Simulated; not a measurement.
Timings for GaH2Cl3: PBE, CCSD(T) and more

GaH2Cl3 has 6 atoms, and is taken here as neutral and with spin multiplicity 1. A run at the CCSD(T)/def2-TZVPP level (202 basis functions) finished in 68 s, on 4 threads of an Arm Neoverse V1.

Neighbour distances: Ga–Cl 2.14 to 2.72 Å, Ga–H 1.55 Å, Cl–H 1.29 Å. The geometry need not be a minimum. Single points, computed with an electronic-structure code. Hardware for each run: 4 threads of an Arm Neoverse V1.

Method     Basis                       Energy (hartree)  Correlation energy (hartree)  HOMO–LUMO gap (eV)  Wall time  Notes
BLYP-D4    def2-TZVPP (202 functions)  −3306.88297       –                             –                   1.4 s
PBE-D4     def2-TZVPP (202 functions)  −3305.96171       –                             –                   1.4 s
B97M-V     def2-TZVPP (202 functions)  −3306.09328       –                             –                   7.0 s
r²SCAN-D4  def2-TZVPP (202 functions)  −3306.71877       –                             –                   3.6 s
HF         STO-3G (47 functions)       −3265.89630       –                             –                   0.20 s
B3LYP-D4   def2-TZVPP (202 functions)  −3306.92269       –                             –                   2.6 s
PBE0-D4    def2-TZVPP (202 functions)  −3306.11453       –                             7.99                2.9 s
ωB97M-V    def2-TZVPP (202 functions)  −3306.64160       –                             –                   8.0 s
B2PLYP     def2-TZVPP (202 functions)  −3306.06116       –                             –                   4.2 s      24 frozen orbitals
MP2        def2-QZVPP (359 functions)  −3304.26933       −1.11540                      –                   13 s       24 frozen orbitals
RPA@PBE    def2-TZVPP (202 functions)  −3304.31910       −1.31125                      –                   3.6 s      24 frozen orbitals
CCSD(T)    def2-TZVPP (202 functions)  −3303.96704       −0.89155                      –                   68 s       24 frozen orbitals

With matching settings and hardware, B2PLYP/def2-TZVPP took about 3.1 times as long as PBE-D4/def2-TZVPP, RPA@PBE/def2-TZVPP about 2.6 times and CCSD(T)/def2-TZVPP about 50 times. No ratio to PBE-D4/def2-TZVPP is drawn for MP2/def2-QZVPP, since the runs differ in settings.

The CCSD(T)/def2-TZVPP run was launched with:
    dft run in.yaml --threads 4 --pin off --events-out ev --progress --plain --max-ram 9574MiB

Times are wall-clock times, each measured once on a shared host, where other jobs can slow it. The program was a development build of December 2026, and later builds may differ in speed. Unless noted, its times include a search for a lower state from other starts. Results belong to these settings; their convergence is not shown here.
